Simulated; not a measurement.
# What PBE and RPA@PBE cost for NiHg5Te4Cl4

NiHg5Te4Cl4 has 14 atoms, and is taken here as neutral and with spin multiplicity 1. A run at the RPA@PBE/def2-SVP level (367 basis functions) needed 7.5 s, on one NVIDIA H100 GPU and 2 threads of an AMD EPYC 7R13 (Zen 3), building on an earlier run.

Neighbour distances include: Hg–Te 2.68 to 3.12 Å, Ni–Hg 2.54 Å, Te–Te 3.41 Å, Hg–Cl 2.33 to 2.92 Å. Single points, run with an electronic-structure code. Settings: no search from other starts; core potential; started from an earlier run. Each run used one NVIDIA H100 GPU and 2 threads of an AMD EPYC 7R13 (Zen 3).

| Method | Basis | Energy (hartree) | Correlation energy (hartree) | HOMO–LUMO gap (eV) | Wall time | Notes |
| --- | --- | --- | --- | --- | --- | --- |
| PBE-D4 | def2-TZVP (608 functions) | −5188.47798 | – | 0.84 | 3.9 s | density fitting |
| revPBE-D4 | def2-TZVP (608 functions) | −5189.46285 | – | 0.86 | 4.7 s | density fitting |
| r²SCAN-D4 | def2-TZVP (608 functions) | −5189.89316 | – | 1.07 | 6.0 s | density fitting |
| HSE06-D4 | def2-TZVP (608 functions) | −5188.39391 | – | 1.89 | 6.5 s | density fitting |
| PBE0-D4 | def2-TZVP (608 functions) | −5188.43707 | – | 2.62 | 5.5 s | density fitting |
| ωB97M-V | def2-TZVP (608 functions) | −5188.50488 | – | 6.30 | 9.5 s | density fitting |
| MP2 | def2-SVP (367 functions) | −5178.22982 | −3.35857 | – | 9.0 s | 41 frozen orbitals |
| RPA@PBE | def2-SVP (367 functions) | −5179.26890 | −4.74068 | – | 7.5 s | 41 frozen orbitals |

No ratio to PBE-D4/def2-TZVP is drawn for the higher levels, because of different settings or a start from an earlier run.

The RPA@PBE/def2-SVP run was launched with `dft run in.yaml --threads 2 --pin off --events-out ev --progress --plain --max-ram 31744MiB --backend cuda --devices 0, --max-vram 18GiB`.

Each time is the wall time of a single run on a host shared with other jobs, which makes it rough. Other jobs may have used the GPU too. The program was a development build of December 2026, and later builds may differ in speed. The results hold for the settings shown, and need not be converged.
